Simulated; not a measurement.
# How long does CCSD(T) take for C9H6N2?

C9H6N2 (SMILES N#Cc1cc2ccccn2c1) has 17 atoms, and is taken here as neutral and with spin multiplicity 1. A run at the CCSD(T)/def2-SVP level (184 basis functions) finished in 83 s, on 8 threads of an Arm Neoverse V2.

Neighbour distances: C–N 1.16 to 1.41 Å, C–C 1.36 to 1.43 Å, C–H 1.09 Å. Single points, run with an electronic-structure code.

| Method | Basis | Energy (hartree) | Correlation energy (hartree) | Wall time | Hardware | Notes |
| --- | --- | --- | --- | --- | --- | --- |
| PBE0-D4 | def2-TZVP (377 functions) | −455.69061 | – | 2.4 s | 8 threads, Intel Xeon 6975P-C (Granite Rapids) |  |
| MP2 | def2-TZVPP (425 functions) | −455.12599 | −1.78668 | 9.0 s | 8 threads, Arm Neoverse V2 | 11 frozen orbitals; no search from other starts |
| CCSD(T) | def2-SVP (184 functions) | −454.42383 | −1.58362 | 83 s | 8 threads, Arm Neoverse V2 | 11 frozen orbitals; no search from other starts |

No ratio to PBE0-D4/def2-TZVP is drawn for MP2/def2-TZVPP or CCSD(T)/def2-SVP, since the runs differ in hardware and settings.

Another geometry was used too. Neighbour distances: C–N 1.15 to 1.40 Å, C–C 1.36 to 1.42 Å, C–H 1.07 to 1.08 Å. Single point, computed with an electronic-structure code. Settings: def2-SVP (184 functions); no search from other starts. r²SCAN-D4 took 2.5 s on 8 threads of an Intel Xeon Platinum 8259CL (Cascade Lake). Result: energy −455.45776 hartree, HOMO–LUMO gap 3.28 eV.

The CCSD(T)/def2-SVP run was launched with `dft run input.yaml --threads 8 --pin off --max-ram 27840MiB --events-out events.jsonl --progress --plain --runs-dir runs`.

Times are wall-clock times, each measured once on a shared host, where other jobs can slow it. The times of the program are those of a development build of December 2026. Unless noted, its times include a search for a lower state from other starts. Results belong to these settings; their convergence is not shown here.
